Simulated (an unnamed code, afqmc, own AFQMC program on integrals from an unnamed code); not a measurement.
Timings for AlF: PBE, CCSD(T) and more

AlF has 2 atoms, and is taken here with a charge of −1 and with spin multiplicity 4, which need not be its ground state. A run at the CCSD(T)/def2-QZVPPD level (142 basis functions) took 52 s in the unnamed code, on 1 thread of an Arm Neoverse V2.

Neighbour distances: Al–F 1.72 Å. Single points, computed with the unnamed code. Each one ran with 1 thread of an Arm Neoverse V2.

Method    Basis                        Energy (hartree)  Correlation energy (hartree)  Wall time  Notes
LDA       aug-cc-pVDZ (50 functions)   −340.55936        –                             0.84 s     unrestricted
PBE       aug-cc-pVDZ (50 functions)   −342.02553        –                             1.9 s      unrestricted
r²SCAN    aug-cc-pVDZ (50 functions)   −342.19308        –                             5.5 s      unrestricted
HF        aug-cc-pVDZ (50 functions)   −341.36739        –                             1.4 s      unrestricted
B3LYP     aug-cc-pVDZ (50 functions)   −342.26974        –                             2.6 s      unrestricted
HSE06     aug-cc-pVDZ (50 functions)   −342.03773        –                             3.1 s      unrestricted
PBE0      aug-cc-pVDZ (50 functions)   −342.04764        –                             1.1 s      unrestricted
B2PLYP    aug-cc-pVDZ (50 functions)   −342.06672        –                             2.6 s      6 frozen orbitals; unrestricted
MP2       def2-SVP (32 functions)      −341.37516        −0.21152                      0.18 s     6 frozen orbitals; restricted open-shell; density fitting; also forces
RPA@PBE   aug-cc-pVDZ (50 functions)   −341.73087        −0.38738                      4.5 s      6 frozen orbitals; unrestricted
CCSD(T)   aug-cc-pVDZ (50 functions)   −341.61957        −0.25218                      6.5 s      6 frozen orbitals; unrestricted; also forces
CCSD(T)   def2-QZVPPD (142 functions)  −341.74614        −0.33223                      52 s       6 frozen orbitals; unrestricted
CCSDT(Q)  aug-cc-pVDZ (50 functions)   −341.62043        −0.25303                      35 s       6 frozen orbitals; unrestricted

No ratio to PBE/aug-cc-pVDZ is drawn for the higher levels, because of different settings or searches for a lower state. The highest filled level lies above zero in at least one run, where the extra charge is then held only by the finite basis. CCSDT(Q)/aug-cc-pVDZ lies 0.86 millihartree below CCSD(T)/aug-cc-pVDZ.

The geometry is the same as above. Single point, computed with afqmc (an in-house AFQMC program). Settings: aug-cc-pVDZ (50 functions); unrestricted; 11 correlated electrons; integrals made beforehand. AFQMC/HF (phaseless, with the HF trial state; statistical error 2.70 millihartree) result: energy −341.62200 hartree.

The CCSD(T)/def2-QZVPPD run was launched with:
    dft run in.yaml --threads 1 --pin off --events-out ev --progress --plain --max-ram 1843MiB

Each time is the wall time of a single run on a host shared with other jobs, which makes it rough. The times of the unnamed code are those of a development build of December 2026. Unless noted, its times include a search for a lower state from other starts. The results hold for the settings shown, and need not be converged.
